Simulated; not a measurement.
# Timings for P2O2: HF and r²SCAN

P2O2 (SMILES O=P1=PO1) has 4 atoms, and is taken here as neutral and with spin multiplicity 1. A run at the r²SCAN-D4/def2-SVP level (64 basis functions) finished in 3.9 s, on 2 threads of an Intel Xeon at 2.5 GHz (Skylake/Cascade Lake).

Neighbour distances: P–P 2.27 Å, P–O 1.45 to 2.04 Å. Single points, computed with an electronic-structure code. Each run used 2 threads of an Intel Xeon at 2.5 GHz (Skylake/Cascade Lake).
- r²SCAN-D4 (def2-SVP, 64 functions; no search from other starts): 3.9 s; energy −832.64926 hartree
- HF (STO-3G, 28 functions): 1.4 s; energy −821.33255 hartree

No cost ratio is given, since the runs differ in settings.

The r²SCAN-D4/def2-SVP run was launched with `dft run input.yaml --threads 2 --pin off --max-ram 4350MiB --events-out events.jsonl --progress --plain --runs-dir runs`.

Times are wall-clock times, each measured once on a host shared with other jobs, which makes it rough. The program was a development build of December 2026, and later builds may differ in speed. Unless noted, its times include a search for a lower state from other starts. The results hold for the settings shown, and need not be converged.
